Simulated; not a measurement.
CH3NSi at 6 levels of theory: results, times and hardware

CH3NSi (SMILES C#[Si]N) has 6 atoms, and is taken here as neutral and with spin multiplicity 1. A run at the CCSD(T)/def2-TZVPP level (146 basis functions) finished in 12 s, on 2 threads of an Arm Neoverse V1.

Neighbour distances: Si–N 1.69 Å, Si–C 1.65 Å, N–H 1.00 to 1.01 Å, C–H 1.08 Å. Single points, computed with an electronic-structure code. Settings: def2-TZVPP (146 functions). Each run used 2 threads of an Arm Neoverse V1.

Method     Energy (hartree)  Correlation energy (hartree)  HOMO–LUMO gap (eV)  Wall time  Notes
PBE-D4     −383.81902        –                             –                   1.1 s
r²SCAN-D4  −383.99684        –                             –                   2.2 s
B3LYP-D4   −384.10834        –                             –                   1.4 s
PBE0-D4    −383.84156        –                             3.20                1.4 s
ωB97M-V    −384.01678        –                             –                   4.7 s
CCSD(T)    −383.44470        −0.53721                      –                   12 s       7 frozen orbitals

At the same numerical settings on the same kind of machine, r²SCAN-D4 took about 2.0 times as long as PBE-D4, ωB97M-V about 4.3 times and CCSD(T) about 11 times.

The CCSD(T) run was launched with:
    dft run in.yaml --threads 2 --pin off --events-out ev --progress --plain --max-ram 4352MiB

Times are wall-clock times, each measured once on a shared host, where other jobs can slow it. The program was a development build of December 2026, and later builds may differ in speed. Unless noted, its times include a search for a lower state from other starts. The results hold for the settings shown, and need not be converged.
